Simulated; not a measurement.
# What PBE and HSE06 cost for MnAl47N48

The system is a supercell of composition MnAl47N48. A run at the HSE06 level (96 atoms, 1×1×1 shifted k mesh) needed 31 s, on one NVIDIA GB200 GPU and 8 threads of an Arm Neoverse V2. Every run below took under a minute.

Cell: 96 atoms, edges of 9.341, 10.787 and 9.967 Å, angles of 90°, 10.46 Å³ per atom. Single points with forces, populations and analysis of states, run with an electronic-structure code. Settings: a 1×1×1 shifted k mesh; spin-polarised; symmetry off.

| Method | Basis | Gap (eV) | Largest force (eV/Å) | Net moment (μB) | Wall time | Hardware |
| --- | --- | --- | --- | --- | --- | --- |
| PBE | PAW, 420 eV | 0.32 | 0.179 | 4.00 | 6.0 s | 1 × NVIDIA H100 + 4 threads, AMD EPYC 7R13 (Zen 3) |
| r²SCAN | PAW, 500 eV | 0.65 | 0.378 | 4.00 | 10 s | 1 × NVIDIA H100 + 4 threads, AMD EPYC 7R13 (Zen 3) |
| HSE06 | PAW, 420 eV | 2.02 | 0.360 | 4.00 | 31 s | 1 × NVIDIA GB200 + 8 threads, Arm Neoverse V2 |

No ratio to PBE is drawn for r²SCAN or HSE06, since the runs differ in hardware or settings. The gap is 1.70 eV wider with HSE06 than with PBE.

The HSE06 run was launched with `dft run in.yaml --threads 8 --pin off --max-ram 118750MiB --runs-dir r --events-out ev --progress --plain --backend cuda --devices 0, --max-vram 170GiB`.

Times are wall-clock times, each measured once on a shared host, where other jobs can slow it. Other jobs may have used the GPU too. The times of the program are those of a development build of December 2026. With spin, its times can include a search for a lower state. Gaps lie between the cell's highest filled and lowest empty level on the k mesh. Results belong to these settings; their convergence is not shown here.
